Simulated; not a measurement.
# BGeSiH5 at 2 levels of theory: results, times and hardware

BGeSiH5 (SMILES [BH3-][Ge+]=[SiH2]) has 8 atoms, and is taken here as neutral and with spin multiplicity 1. A run at the r²SCAN-D4/def2-SVP level (89 basis functions) finished in 1.3 s, on 2 threads of an Arm Neoverse V2. Every run below took under ten seconds.

Neighbour distances: Ge–Si 2.30 Å, B–Ge 2.15 Å, Si–H 1.48 Å, B–H 1.19 Å. Single points, run with an electronic-structure code. Hardware for each run: 2 threads of an Arm Neoverse V2.

| Method | Basis | Energy (hartree) | Wall time | Notes |
| --- | --- | --- | --- | --- |
| r²SCAN-D4 | def2-SVP (89 functions) | −2393.81251 | 1.3 s | no search from other starts |
| HF | STO-3G (37 functions) | −2364.49007 | 0.14 s |  |

No ratio is drawn from the two times, since the runs differ in settings.

The r²SCAN-D4/def2-SVP run was launched with `dft run input.yaml --threads 2 --pin off --max-ram 4350MiB --events-out events.jsonl --progress --plain --runs-dir runs`.

Times are wall-clock times, each measured once on a host shared with other jobs, which makes it rough. The times of the program are those of a development build of December 2026. Unless noted, its times include a search for a lower state from other starts. The results hold for the settings shown, and need not be converged.
